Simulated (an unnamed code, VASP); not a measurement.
How long does G₀W₀@PBE take for K2BrF?

The system is a crystal of composition K2BrF. A run at the G₀W₀@PBE level (4 atoms, 4×4×4 k mesh) finished in 3.3 min in the unnamed code, on 2 threads of an Intel Xeon at 2.7 GHz.

Cell: 4 atoms, space group R-3m, edges of 7.374 Å, angles of 32.9°, 26.34 Å³ per atom. Single points, run with the unnamed code. Settings: no spin polarisation.

Method    Basis        k mesh  Gap (eV)  Pressure (GPa)  Largest force (eV/Å)  Wall time  Hardware                          Notes
PBE       PAW, 420 eV  8×8×8   4.14      1.1             0.070                 5.0 s      2 threads, Intel Xeon at 2.7 GHz  also forces, stress and bands on a path
r²SCAN    PAW, 500 eV  8×8×8   4.72      0.0             0.000                 10 s       2 threads, Intel Xeon at 2.7 GHz  also forces, stress and bands on a path
HSE06     PAW, 420 eV  4×4×4   5.36      0.6             0.058                 35 s       4 threads, Arm Neoverse N1        also forces, stress and fields on a grid
HSE06     PAW, 420 eV  6×6×6   5.36      0.6             0.057                 14 min     2 threads, Intel Xeon at 2.7 GHz  also forces, stress and bands on a path
PBE0      PAW, 420 eV  6×6×6   6.09      0.6             0.056                 10 min     2 threads, Intel Xeon at 2.7 GHz  also forces, stress, bands on a path and fields on a grid
G₀W₀@PBE  PAW, 420 eV  4×4×4   6.80      –               –                     3.3 min    2 threads, Intel Xeon at 2.7 GHz  314 empty bands; screening to 120 eV; contour deformation

No ratio to PBE is drawn for the higher levels, since the runs differ in hardware or settings. The 6.80 eV of G₀W₀@PBE is a quasiparticle gap; its starting point has 4.14 eV.

The cell is the same as above. Single points, computed with VASP 6.6.1. Settings: no spin polarisation.

Method    Basis                               k mesh  Gap (eV)  Pressure (GPa)  Largest force (eV/Å)  Notes
PBE       PAW (Br, F, K_sv), 520 eV           6×6×6   4.13      1.1             0.072                 also forces and stress
r²SCAN    PAW (Br, F, K_sv), 520 eV           6×6×6   4.73      0.0             0.004                 also forces and stress
HSE06     PAW (Br, F, K_sv), 520 eV           4×4×4   5.36      0.7             0.063                 also forces, stress and fields on a grid
G₀W₀@PBE  PAW (Br_GW, F_GW, K_sv_GW), 500 eV  4×4×4   6.49      –               –                     291 bands; screening to 60 eV; PRECFOCK = Fast

The gap is 0.60 eV wider with r²SCAN than with PBE. The 6.49 eV of G₀W₀@PBE is a quasiparticle gap; its starting point has 4.13 eV.

Starting cell: 4 atoms, space group R-3m, edges of 7.542 Å, angles of 32.7°, 27.81 Å³ per atom. Relaxation of cell and atoms, computed with the unnamed code. Settings: plane waves to 500 eV with PAW; a 6×6×6 k mesh; no spin polarisation. r²SCAN took 25 s on 2 threads of an Intel Xeon at 2.7 GHz. Result: relaxed volume 26.34 Å³/atom, gap 4.72 eV.

The G₀W₀@PBE (unnamed code) run was launched with:
    dft run input.yaml --threads 2 --pin off --max-ram 2211MiB --backend cpu --events-out ev --progress --plain --runs-dir out

Times are wall-clock times, each measured once on a shared host, where other jobs can slow it. The times of the unnamed code are those of a development build of December 2026. Gaps are read on the k mesh, which can miss the band edges. The results hold for the settings shown, and need not be converged.
